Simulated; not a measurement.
What HF and r²SCAN cost for AlSiH2OCl

AlSiH2OCl (SMILES [Cl][AlH-]1[O][SiH+]1) has 6 atoms, and is taken here as neutral and with spin multiplicity 1. A run at the r²SCAN-D4/def2-SVP level (78 basis functions) took 4.5 s, on 1 thread of an Arm Neoverse N1. Every run below took under ten seconds.

Neighbour distances include: Al–Cl 2.02 Å, Al–Si 2.44 Å, Si–O 1.62 Å, Al–O 1.76 Å. Single points, computed with an electronic-structure code. Each run used 1 thread of an Arm Neoverse N1.

Method     Basis                    Energy (hartree)  HOMO–LUMO gap (eV)  Wall time  Notes
r²SCAN-D4  def2-SVP (78 functions)  −1068.14546       2.99                4.5 s      no search from other starts
HF         STO-3G (34 functions)    −1054.28810       –                   0.34 s

No ratio is drawn from the two times, since the runs differ in settings.

The r²SCAN-D4/def2-SVP run was launched with:
    dft run input.yaml --threads 1 --pin off --max-ram 2610MiB --events-out events.jsonl --progress --plain --runs-dir runs

Times are wall-clock times, each measured once on a host shared with other jobs, which makes it rough. The program was a development build of December 2026, and later builds may differ in speed. Unless noted, its times include a search for a lower state from other starts. The results hold for the settings shown, and need not be converged.
